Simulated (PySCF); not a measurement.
# Timings for C9H8S: mPW1PW91 and B3LYP

C9H8S (SMILES Cc1cc2ccccc2s1) has 18 atoms, and is taken here as neutral and with spin multiplicity 1. A run at the B3LYP/def2-SVP level (184 basis functions) finished in 22 s in PySCF, on 1 thread of an Intel Xeon Platinum 8375C (Ice Lake).

Neighbour distances: C–S 1.74 to 1.75 Å, C–C 1.35 to 1.49 Å, C–H 1.08 to 1.09 Å. NMR calculation, run with PySCF 2.14.0 (with in-house routines). Settings: pcSseg-1 (217 functions); density fitting; continuum solvent, benzene. mPW1PW91 took 57 s on 1 thread of an Intel Xeon Platinum 8375C (Ice Lake). Result: mean C shielding 63.1 ppm, mean H shielding 25.89 ppm, HOMO–LUMO gap 5.61 eV.

The geometry is the same as above. Single point, run with PySCF 2.14.0 (with in-house routines). Settings: def2-SVP (184 functions); density fitting; continuum solvent, benzene. B3LYP took 22 s on 1 thread of an Intel Xeon Platinum 8375C (Ice Lake). Result: energy −745.61791 hartree, HOMO–LUMO gap 5.26 eV, dipole 1.06 D.

Each time is the wall time of a single run on a shared host, where other jobs can slow it. The results hold for the settings shown, and need not be converged.
